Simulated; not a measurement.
# How long does r²SCAN take for MgAlNO2?

MgAlNO2 (SMILES [N]1=[O+][Mg-]2[O][Al]12) has 5 atoms, and is taken here as neutral and with spin multiplicity 1. A run at the r²SCAN-D4/def2-SVP level (78 basis functions) finished in 3.3 s, on 1 thread of an Arm Neoverse V2.

Neighbour distances include: Mg–Al 2.85 Å, Al–O 1.64 Å, Al–N 1.86 Å, Mg–O 1.90 to 2.02 Å. Single points, computed with an electronic-structure code. Hardware for each run: 1 thread of an Arm Neoverse V2.

| Method | Basis | Energy (hartree) | Wall time | Notes |
| --- | --- | --- | --- | --- |
| r²SCAN-D4 | def2-SVP (78 functions) | −647.20112 | 3.3 s | no search from other starts |
| HF | STO-3G (33 functions) | −637.41823 | 0.24 s |  |

No ratio is drawn from the two times, since the runs differ in settings.

The r²SCAN-D4/def2-SVP run was launched with `dft run input.yaml --threads 1 --pin off --max-ram 2610MiB --events-out events.jsonl --progress --plain --runs-dir runs`.

Each time is the wall time of a single run on a host shared with other jobs, which makes it rough. The times of the program are those of a development build of December 2026. Unless noted, its times include a search for a lower state from other starts. The results hold for the settings shown, and need not be converged.
